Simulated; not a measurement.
# What PBE and PBE0 cost for AlPH6O3

AlPH6O3 has 11 atoms, and is taken here as neutral and with spin multiplicity 1. A geometry optimisation at the PBE0/6-31G* level (95 basis functions) finished in 48 s, on 2 threads of an Intel Xeon Platinum 8488C (Sapphire Rapids). Every run below took under a minute.

Neighbour distances at the start: Al–P 2.29 Å, Al–O 1.71 to 1.73 Å, P–H 1.43 Å, O–H 0.96 to 0.99 Å. No bond of normal length joins AlPH4O2 and H2O, which come within 2.24 Å. Geometry optimisation, run with an electronic-structure code. Settings: 6-31G* (95 functions). PBE0 took 48 s on 2 threads of an Intel Xeon Platinum 8488C (Sapphire Rapids). Result: energy −812.66882 hartree, dipole 3.42 D.

Neighbour distances at the start: Al–P 2.29 Å, Al–O 1.75 to 1.76 Å, P–H 1.45 Å, O–H 0.97 to 1.00 Å. No bond of normal length joins AlPH4O2 and H2O, which come within 2.17 Å. Geometry optimisation, run with an electronic-structure code. Settings: cc-pVDZ (108 functions). PBE-D4 took 49 s on 2 threads of an Arm Neoverse V2. Result: energy −812.67794 hartree, dipole 3.09 D.

The PBE0/6-31G* run was launched with `dft run input.yaml --threads 2 --pin off --max-ram 3072MiB --backend cpu --events-out ev --progress --plain --runs-dir out`.

Each time is the wall time of a single run on a shared host, where other jobs can slow it. The program was a development build of December 2026, and later builds may differ in speed. Unless noted, its times include a search for a lower state from other starts. Results belong to these settings; their convergence is not shown here.
